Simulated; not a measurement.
# How long does r²SCAN take for LiNi2S2?

The system is a crystal of composition LiNi2S2. A run at the r²SCAN level (5 atoms, 12×12×6 k mesh) needed 28 s, on 1 thread of an Arm Neoverse V2. Every run below took under a minute.

Cell: 5 atoms, space group P-3m1, edges of 3.684, 3.684 and 5.965 Å, angles of 90°, 90° and 120°, 14.02 Å³ per atom. Single points with forces and stress, run with an electronic-structure code.

| Method | Basis | k mesh | Gap (eV) | Pressure (GPa) | Largest force (eV/Å) | Wall time | Hardware | Notes |
| --- | --- | --- | --- | --- | --- | --- | --- | --- |
| PBE | PAW, 420 eV | 12×12×6 | none | 1.5 | 0.051 | 11 s | 1 thread, Arm Neoverse V2 | no spin polarisation |
| PBEsol+U | PAW, 420 eV | 3×3×2 | none | −4.2 | 0.496 | 11 s | 1 thread, Arm Neoverse N1 | U = 2.5 eV on Ni; spin-polarised; also populations |
| r²SCAN | PAW, 500 eV | 12×12×6 | none | −0.9 | 0.184 | 28 s | 1 thread, Arm Neoverse V2 | no spin polarisation |

No ratio to PBE is drawn for r²SCAN, since the runs differ in settings.

The r²SCAN run was launched with `dft run input.yaml --threads 1 --pin off --max-ram 2560MiB --backend cpu --events-out ev --progress --plain --runs-dir out`.

Each time is the wall time of a single run on a host shared with other jobs, which makes it rough. The times of the program are those of a development build of December 2026. The 3×3×2 mesh is coarse, and a denser one would cost more. Some runs may not have reached the lowest state. Results belong to these settings; their convergence is not shown here.
